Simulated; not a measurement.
# BSiNH6O2: results and run times by method

BSiNH6O2 has 11 atoms, and is taken here as neutral and with spin multiplicity 1. A run at the CCSD(T)/def2-TZVPP level (250 basis functions) took 78 s, on 4 threads of an Intel Xeon Platinum 8488C (Sapphire Rapids). Every run below took under five minutes.

Neighbour distances include: Si–O 1.64 to 1.65 Å, Si–N 1.85 Å, B–Si 1.93 Å, B–N 1.68 Å. Single points, run with an electronic-structure code. Each one ran with 4 threads of an Intel Xeon Platinum 8488C (Sapphire Rapids).

| Method | Basis | Energy (hartree) | Correlation energy (hartree) | HOMO–LUMO gap (eV) | Dipole (D) | Wall time | Notes |
| --- | --- | --- | --- | --- | --- | --- | --- |
| PBE-D4 | def2-TZVPP (250 functions) | −522.95951 | – | 4.78 | 3.12 | 1.8 s | also forces |
| r²SCAN-D4 | def2-TZVPP (250 functions) | −523.22919 | – | 5.51 | 3.15 | 2.8 s | also forces |
| PBE0-D4 | def2-TZVPP (250 functions) | −522.99715 | – | 6.81 | – | 1.9 s |  |
| ωB97M-V | def2-TZVPP (250 functions) | −523.27256 | – | 10.43 | 3.08 | 7.0 s | also forces |
| ωB97X-V | def2-TZVPP (250 functions) | −523.25220 | – | 11.02 | – | 4.6 s |  |
| B2PLYP | def2-TZVPP (250 functions) | −523.08636 | – | – | – | 3.6 s | 9 frozen orbitals |
| MP2 | def2-QZVPP (478 functions) | −522.52358 | −1.00296 | – | – | 16 s | 9 frozen orbitals |
| CCSD(T) | def2-TZVPP (250 functions) | −522.49802 | −0.99798 | – | – | 78 s | 9 frozen orbitals |

On like hardware and at like settings, r²SCAN-D4/def2-TZVPP took about 1.6 times as long as PBE-D4/def2-TZVPP, and ωB97M-V/def2-TZVPP about 4.0 times. No ratio to PBE-D4/def2-TZVPP is drawn for the other higher levels, since the runs differ in settings.

The CCSD(T)/def2-TZVPP run was launched with `dft run in.yaml --threads 4 --pin off --events-out ev --progress --plain --max-ram 10444MiB`.

Times are wall-clock times, each measured once on a host shared with other jobs, which makes it rough. The program was a development build of December 2026, and later builds may differ in speed. Unless noted, its times include a search for a lower state from other starts. Results belong to these settings; their convergence is not shown here.
